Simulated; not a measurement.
# How long does HSE06 take for BeAl14O24?

The system is a supercell of composition BeAl14O24 with a charge of −4 per cell. A run at the HSE06 level (39 atoms, 1×1×1 shifted k mesh) needed 6.0 s, on 8 threads of an AMD EPYC 9R45 (Zen 5). Every run below took under ten seconds.

Cell: 39 atoms, edges of 5.181, 10.361 and 10.361 Å, angles of 55.3°, 8.98 Å³ per atom. Single points with forces, run with an electronic-structure code. Settings: no spin polarisation. Each run used 8 threads of an AMD EPYC 9R45 (Zen 5).

| Method | Basis | k mesh | Gap (eV) | Largest force (eV/Å) | Wall time |
| --- | --- | --- | --- | --- | --- |
| LDA | PAW (an earlier set), 420 eV | 1×1×1 shifted | 5.45 | 0.445 | 0.69 s |
| PBE | PAW (an earlier set), 420 eV | 2×2×2 shifted | 5.52 | 0.018 | 1.4 s |
| r²SCAN | PAW (an earlier set), 500 eV | 1×1×1 shifted | 6.35 | 0.335 | 1.3 s |
| HSE06 | PAW (an earlier set), 420 eV | 1×1×1 shifted | 7.48 | 0.448 | 6.0 s |

No ratio to PBE is drawn for r²SCAN or HSE06, since the runs differ in settings. From LDA to HSE06 the gap goes from 5.45 to 7.48 eV.

The HSE06 run was launched with `dft run input.yaml --threads 8 --pin off --max-ram 18841MiB --backend cpu --events-out ev --progress --plain --runs-dir out`.

Each time is the wall time of a single run on a shared host, where other jobs can slow it. The program was a development build of December 2026, and later builds may differ in speed. Gaps lie between the cell's highest filled and lowest empty level on the k mesh. The 1×1×1 and 2×2×2 meshes are coarse, and a denser one would cost more. The results hold for the settings shown, and need not be converged.
